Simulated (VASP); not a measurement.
The cost of calculations on Ge3As2

The system is a crystal of composition Ge3As2. A run at the r²SCAN level (10 atoms, 12×12×2 k mesh) took 41 min in VASP, with 1 MPI rank on an Intel Xeon.

Cell: 10 atoms, space group P6_3/mmc, edges of 3.750, 3.750 and 17.420 Å, angles of 90°, 90° and 120°, 21.22 Å³ per atom. Single points with forces and stress, run with VASP 6.6.1. Settings: a 12×12×2 k mesh; no spin polarisation.

Method  Basis                   Gap (eV)  Pressure (GPa)  Largest force (eV/Å)  Wall time  Hardware
PBE     PAW (As, Ge_d), 500 eV  none      0.0             0.018                 6.0 min    1 MPI rank, Intel Xeon (Emerald Rapids)
r²SCAN  PAW (As, Ge_d), 550 eV  none      −2.0            0.222                 41 min     1 MPI rank, Intel Xeon

No ratio is drawn from the two times, since the runs differ in hardware and settings. The time of r²SCAN includes a first step with PBE, which took 8.8 min.

Each step of the r²SCAN run was launched with:
    mpirun -np 1 vasp_std > vasp.out

Times are wall-clock times, each measured once on a shared host, where other jobs can slow it. Results belong to these settings; their convergence is not shown here.
